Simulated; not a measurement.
# What LDA and CCSD(T) cost for CHF5Si

CHF5Si (SMILES F[SiH](F)C(F)(F)F) has 8 atoms, and is taken here as neutral and with spin multiplicity 1. A run at the CCSD(T)/def2-TZVPP level (242 basis functions) finished in 4.8 min, on 4 threads of an Arm Neoverse V2. Every run below took under ten minutes.

Neighbour distances: Si–F 1.58 Å, Si–C 1.92 Å, C–F 1.34 Å, Si–H 1.47 Å. Single points, run with an electronic-structure code. Hardware for each run: 4 threads of an Arm Neoverse V2.

| Method | Basis | Energy (hartree) | Correlation energy (hartree) | HOMO–LUMO gap (eV) | Dipole (D) | Wall time | Notes |
| --- | --- | --- | --- | --- | --- | --- | --- |
| LDA | def2-TZVPP (242 functions) | −823.15200 | – | 7.17 | – | 1.1 s |  |
| BLYP-D4 | def2-TZVPP (242 functions) | −827.76939 | – | 7.42 | – | 1.9 s |  |
| B97M-V | def2-TZVPP (242 functions) | −827.54832 | – | 8.06 | – | 7.0 s |  |
| r²SCAN-D4 | def2-TZVPP (242 functions) | −827.56050 | – | 8.13 | 1.52 | 4.4 s | also forces |
| HF | pcseg-2 (228 functions) | −824.94351 | – | – | – | 1.1 s |  |
| HSE06-D4 | def2-TZVPP (242 functions) | −827.14118 | – | 9.14 | – | 3.1 s |  |
| PBE0-D4 | def2-TZVPP (242 functions) | −827.16937 | – | 9.93 | – | 2.9 s |  |
| r²SCAN0-D4 | def2-TZVPP (242 functions) | −827.48331 | – | 10.44 | – | 5.5 s |  |
| PBE-QIDH | def2-TZVPP (242 functions) | −827.01874 | – | – | – | 5.5 s | 11 frozen orbitals |
| MP2 | def2-mTZVPP (171 functions) | −826.36806 | −1.42102 | – | – | 1.0 s | no frozen orbitals; density fitting |
| RPA@PBE | def2-TZVPP (242 functions) | −827.14706 | −2.27276 | – | – | 5.5 s | 11 frozen orbitals |
| CCSD(T) | def2-TZVPP (242 functions) | −826.53826 | −1.56622 | – | – | 4.8 min | 11 frozen orbitals |

With matching settings and hardware, PBE-QIDH/def2-TZVPP took about 4.8 times as long as LDA/def2-TZVPP, RPA@PBE/def2-TZVPP about 4.8 times and CCSD(T)/def2-TZVPP about 250 times. No ratio to LDA/def2-TZVPP is drawn for r²SCAN-D4/def2-TZVPP or MP2/def2-mTZVPP, since the runs differ in settings.

The CCSD(T)/def2-TZVPP run was launched with `dft run in.yaml --threads 4 --pin off --events-out ev --progress --plain --max-ram 10444MiB`.

Each time is the wall time of a single run on a shared host, where other jobs can slow it. The program was a development build of December 2026, and later builds may differ in speed. Unless noted, its times include a search for a lower state from other starts. Results belong to these settings; their convergence is not shown here.
